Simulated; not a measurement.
# SiNH4SOF: results and run times by method

SiNH4SOF (SMILES N[Si](O)(F)S) has 9 atoms, and is taken here as neutral and with spin multiplicity 3, which need not be its ground state. A run at the B3LYP-D3(BJ)-ATM/aug-pcseg-2 level (330 basis functions) took 71 s, on 4 threads of an Arm Neoverse V2. Every run below took under five minutes.

Neighbour distances include: Si–S 2.11 Å, Si–F 1.60 Å, Si–O 1.63 Å, Si–N 1.69 Å. Single point with forces, computed with an electronic-structure code. Settings: cc-pVTZ-DK (214 functions); unrestricted. PBE-D3(BJ) took 12 s on 4 threads of an Arm Neoverse V2. Result: energy −921.32380 hartree, dipole 3.21 D.

Another geometry was used too. Neighbour distances include: Si–S 2.04 Å, Si–F 1.78 Å, Si–O 1.58 Å, Si–N 1.88 Å. The geometry need not be a minimum. Single point with forces, run with an electronic-structure code. Settings: aug-pcseg-2 (330 functions); unrestricted. B3LYP-D3(BJ)-ATM took 71 s on 4 threads of an Arm Neoverse V2. Result: energy −919.99054 hartree, dipole 3.73 D.

The B3LYP-D3(BJ)-ATM/aug-pcseg-2 run was launched with `dft run in.yaml --threads 4 --pin off --events-out ev --progress --plain --max-ram 10444MiB`.

Times are wall-clock times, each measured once on a shared host, where other jobs can slow it. The program was a development build of December 2026, and later builds may differ in speed. Unless noted, its times include a search for a lower state from other starts. The results hold for the settings shown, and need not be converged.
